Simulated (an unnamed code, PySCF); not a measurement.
# Si9AsH15: results and run times by method

Si9AsH15 has 25 atoms, and is taken here as neutral and with spin multiplicity 1.

Neighbour distances: Si–As 2.40 Å, Si–Si 2.33 to 2.37 Å, As–H 1.51 to 1.62 Å, Si–H 1.50 Å. The geometry comes from a search for a transition state. Single points, computed with the unnamed code. Settings: def2-TZVPP. Each run used one NVIDIA H100 GPU and 4 threads of an AMD EPYC 7R13 (Zen 3).

| Method | Energy (hartree) | Dipole (D) | Wall time | Notes |
| --- | --- | --- | --- | --- |
| LDA | −4836.64028 | 3.94 | 3.2 s | also forces |
| PBE-D4 | −4848.77928 | 4.04 | 3.8 s | also forces |
| B97M-V | −4849.35616 | 4.53 | 6.5 s | also forces |
| r²SCAN-D4 | −4850.18449 | 4.19 | 4.5 s | also forces |
| B3LYP-D4 | −4850.69460 | 4.32 | 4.9 s | also forces |
| PBE0-D4 | −4849.09691 | 4.46 | 4.2 s | also forces |
| ωB97M-V | −4850.04445 | 4.91 | 7.7 s | also forces |
| PBE-QIDH | −4847.94891 | – | 5.3 s |  |
| MP2 | −4844.74278 | – | 3.4 s |  |
| CCSD(T) | −4844.95570 | – | 4.2 min |  |

No ratio to PBE-D4 is drawn for the higher levels, because of different settings or a GPU on a shared host.

Another geometry was used too. Neighbour distances: Si–As 2.42 Å, Si–Si 2.35 to 2.38 Å, As–H 1.51 Å, Si–H 1.50 Å. Single points, computed with PySCF 2.14.0. Settings: def2-TZVPP (636 functions); density fitting. Each one ran with 8 threads of an Intel Xeon Platinum 8488C (Sapphire Rapids).

| Method | Energy (hartree) | HOMO–LUMO gap (eV) | Dipole (D) | Notes |
| --- | --- | --- | --- | --- |
| PBE-D4 | −4848.79214 | 2.28 | 6.38 |  |
| r²SCAN-D4 | −4850.19998 | 2.56 | 6.66 |  |
| B3LYP-D4 | −4850.71207 | 3.45 | 6.69 |  |
| PBE-QIDH | −4847.92019 | – | – | 59 frozen orbitals |

The PBE-QIDH (PySCF) run was launched with `python input.py`.

Times are wall-clock times, each measured once on a shared host, where other jobs can slow it. Other jobs may have used the GPU too. The times of the unnamed code are those of a development build of December 2026. Unless noted, its times include a search for a lower state from other starts. Results belong to these settings; their convergence is not shown here.
